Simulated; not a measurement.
How long does r²SCAN take for SiSbNH6?

SiSbNH6 has 9 atoms, and is taken here as neutral and with spin multiplicity 1. A run at the r²SCAN-D4/def2-SVP level (88 basis functions) needed 1.2 s, on 2 threads of an Arm Neoverse V2. Every run below took under ten seconds.

Neighbour distances: Sb–N 1.96 Å, Si–H 1.46 Å, N–H 1.01 Å. No bond of normal length joins SbNH2 and SiH4, which come within 2.89 Å. Single points, computed with an electronic-structure code. Each one ran with 2 threads of an Arm Neoverse V2.

Method     Basis                    Energy (hartree)  Wall time  Notes
r²SCAN-D4  def2-SVP (88 functions)  −587.92256        1.2 s      no search from other starts; core potential
HF         STO-3G (47 functions)    −6594.11457       0.30 s

No ratio is drawn from the two times, since the runs differ in settings.

The r²SCAN-D4/def2-SVP run was launched with:
    dft run input.yaml --threads 2 --pin off --max-ram 4350MiB --events-out events.jsonl --progress --plain --runs-dir runs

Each time is the wall time of a single run on a shared host, where other jobs can slow it. The times of the program are those of a development build of December 2026. Unless noted, its times include a search for a lower state from other starts. Results belong to these settings; their convergence is not shown here.
